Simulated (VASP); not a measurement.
# K3Li at 3 levels of theory: results, times and hardware

The system is a crystal of composition K3Li. A run at the r²SCAN level (4 atoms, 12×12×12 k mesh) took 23 min in VASP, with 1 MPI rank on an Intel Xeon.

Cell: 4 atoms, space group Pm-3m, edges of 6.185 Å, angles of 90°, 59.16 Å³ per atom. Single points, run with VASP 6.6.1. Settings: no spin polarisation.

| Method | Basis | k mesh | Gap (eV) | Pressure (GPa) | Wall time | Hardware | Notes |
| --- | --- | --- | --- | --- | --- | --- | --- |
| LDA | PAW (K_sv, Li_sv), 750 eV | 7×7×7 | none | −0.6 | 2.8 min | 1 MPI rank, Intel Xeon |  |
| PBEsol | PAW (K_sv, Li_sv), 750 eV | 7×7×7 | none | −0.2 | 2.1 min | 1 MPI rank, AMD EPYC (Zen 5) |  |
| r²SCAN | PAW (K_sv, Li_sv), 520 eV | 12×12×12 | none | – | 23 min | 1 MPI rank, Intel Xeon | also fields on a grid |

No ratio to LDA is drawn for r²SCAN, since the runs differ in settings. The time of r²SCAN includes a first step with PBE, which took 3.6 min.

Each step of the r²SCAN run was launched with `mpirun -np 1 vasp_std > vasp.out`.

Each time is the wall time of a single run on a host shared with other jobs, which makes it rough. The results hold for the settings shown, and need not be converged.
